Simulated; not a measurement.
# C5H6Cl2O2: results and run times by method

C5H6Cl2O2 (SMILES O=C(O)C=CC(Cl)CCl) has 15 atoms, and is taken here as neutral and with spin multiplicity 1. A run at the CCSD(T)/def2-SVP level (164 basis functions) needed 77 s, on 4 threads of an Arm Neoverse V1. Every run below took under five minutes.

Neighbour distances include: C–Cl 1.78 to 1.81 Å, C–O 1.20 to 1.34 Å, C–C 1.34 to 1.52 Å, O–H 0.97 Å. Single points, run with an electronic-structure code. Hardware for each run: 4 threads of an Arm Neoverse V1.
- MP2 (def2-TZVPP, 385 functions; 17 frozen orbitals): 19 s; energy −1263.37215 hartree, correlation energy −1.65192 hartree
- CCSD(T) (def2-SVP, 164 functions; 17 frozen orbitals): 77 s; energy −1262.41234 hartree, correlation energy −1.40722 hartree

No cost ratio is given, since the runs differ in settings.

Another geometry was used too. Neighbour distances include: C–Cl 1.78 to 1.80 Å, C–O 1.20 to 1.34 Å, C–C 1.33 to 1.52 Å, O–H 0.97 Å. Single point, computed with an electronic-structure code. Settings: def2-SVP (164 functions); no search from other starts. r²SCAN-D4 took 2.8 s on 4 threads of an Arm Neoverse V1. Result: energy −1264.19914 hartree.

The CCSD(T)/def2-SVP run was launched with `dft run input.yaml --threads 4 --pin off --max-ram 7830MiB --events-out events.jsonl --progress --plain --runs-dir runs`.

Times are wall-clock times, each measured once on a shared host, where other jobs can slow it. The times of the program are those of a development build of December 2026. Unless noted, its times include a search for a lower state from other starts. Results belong to these settings; their convergence is not shown here.
